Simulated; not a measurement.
# How long does CCSD(T) take for C3H5Sn?

C3H5Sn (SMILES [CH2]1[CH]2[CH2][Sn-]12) has 9 atoms, and is taken here with a charge of −1 and with spin multiplicity 1. A run at the CCSD(T)/def2-SVPD level (132 basis functions) finished in 22 s, on 2 threads of an Intel Xeon Platinum 8375C (Ice Lake). Every run below took under a minute.

Neighbour distances: Sn–C 2.28 to 2.37 Å, C–C 1.46 Å, C–H 1.09 to 1.10 Å. Single points, run with an electronic-structure code. Settings: core potential. Each one ran with 2 threads of an Intel Xeon Platinum 8375C (Ice Lake).

| Method | Basis | Energy (hartree) | Correlation energy (hartree) | HOMO–LUMO gap (eV) | Wall time | Notes |
| --- | --- | --- | --- | --- | --- | --- |
| PBE0 | def2-TZVPD (212 functions) | −331.50360 | – | 2.87 | 5.7 s | also forces |
| MP2 | def2-TZVPPD (252 functions) | −330.70040 | −0.86820 | – | 8.4 s | 7 frozen orbitals |
| CCSD(T) | def2-SVPD (132 functions) | −330.33600 | −0.63819 | – | 22 s | 7 frozen orbitals |

No ratio to PBE0/def2-TZVPD is drawn for MP2/def2-TZVPPD or CCSD(T)/def2-SVPD, since the runs differ in settings. The highest filled level lies above zero in at least one run, where the extra charge is then held only by the finite basis.

Another geometry was used too. Neighbour distances: Sn–C 2.18 to 2.26 Å, C–C 1.47 Å, C–H 1.09 Å. Single point, run with an electronic-structure code. Settings: def2-SVPD (132 functions); no search from other starts; core potential. r²SCAN-D4 took 1.8 s on 2 threads of an Intel Xeon Platinum 8375C (Ice Lake). Result: energy −331.51405 hartree.

The CCSD(T)/def2-SVPD run was launched with `dft run input.yaml --threads 2 --pin off --max-ram 4350MiB --events-out events.jsonl --progress --plain --runs-dir runs`.

Each time is the wall time of a single run on a shared host, where other jobs can slow it. The program was a development build of December 2026, and later builds may differ in speed. Unless noted, its times include a search for a lower state from other starts. The results hold for the settings shown, and need not be converged.
